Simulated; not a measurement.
# What PBE and PBE0 cost for C2H6ISb

C2H6ISb has 10 atoms, and is taken here with a charge of −1 and with spin multiplicity 2. A run at the PBE0-D4/def2-TZVPD level (243 basis functions) needed 19 s, on 2 threads of an Arm Neoverse V2, building on an earlier run. Every run below took under a minute.

Neighbour distances: Sb–I 2.79 Å, C–Sb 2.19 Å, C–H 1.10 Å. Single points, run with an electronic-structure code. Settings: def2-TZVPD (243 functions); unrestricted; no search from other starts; core potential; started from an earlier run. Each run used 2 threads of an Arm Neoverse V2.

| Method | Energy (hartree) | Wall time |
| --- | --- | --- |
| PBE-D4 | −617.75264 | 11 s |
| r²SCAN-D4 | −618.03718 | 26 s |
| PBE0-D4 | −617.80224 | 19 s |

No ratio to PBE-D4 is drawn for r²SCAN-D4 or PBE0-D4, because of a start from an earlier run. The highest filled level lies above zero in at least one run, where the extra charge is then held only by the finite basis.

The PBE0-D4 run was launched with `dft run in.yaml --threads 2 --pin off --events-out ev --progress --plain --max-ram 4352MiB`.

Each time is the wall time of a single run on a host shared with other jobs, which makes it rough. The times of the program are those of a development build of December 2026. The results hold for the settings shown, and need not be converged.
